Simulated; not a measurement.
CH2Cl2Si2: results and run times by method

CH2Cl2Si2 (SMILES [SiH2]=C=[Si](Cl)Cl) has 7 atoms, and is taken here as neutral and with spin multiplicity 1. A run at the r²SCAN-D4/def2-SVP level (96 basis functions) took 4.2 s, on 1 thread of an Arm Neoverse V2. Every run below took under ten seconds.

Neighbour distances: Si–Cl 2.02 to 2.05 Å, Si–C 1.76 to 1.77 Å, Si–H 1.47 to 1.48 Å. Single points, run with an electronic-structure code. Each one ran with 1 thread of an Arm Neoverse V2.

Method     Basis                    Energy (hartree)  HOMO–LUMO gap (eV)  Wall time  Notes
r²SCAN-D4  def2-SVP (96 functions)  −1538.03053       1.94                4.2 s      no search from other starts
HF         STO-3G (43 functions)    −1518.78929       –                   0.38 s

No cost ratio is given, since the runs differ in settings.

The r²SCAN-D4/def2-SVP run was launched with:
    dft run input.yaml --threads 1 --pin off --max-ram 2610MiB --events-out events.jsonl --progress --plain --runs-dir runs

Times are wall-clock times, each measured once on a host shared with other jobs, which makes it rough. The program was a development build of December 2026, and later builds may differ in speed. Unless noted, its times include a search for a lower state from other starts. Results belong to these settings; their convergence is not shown here.
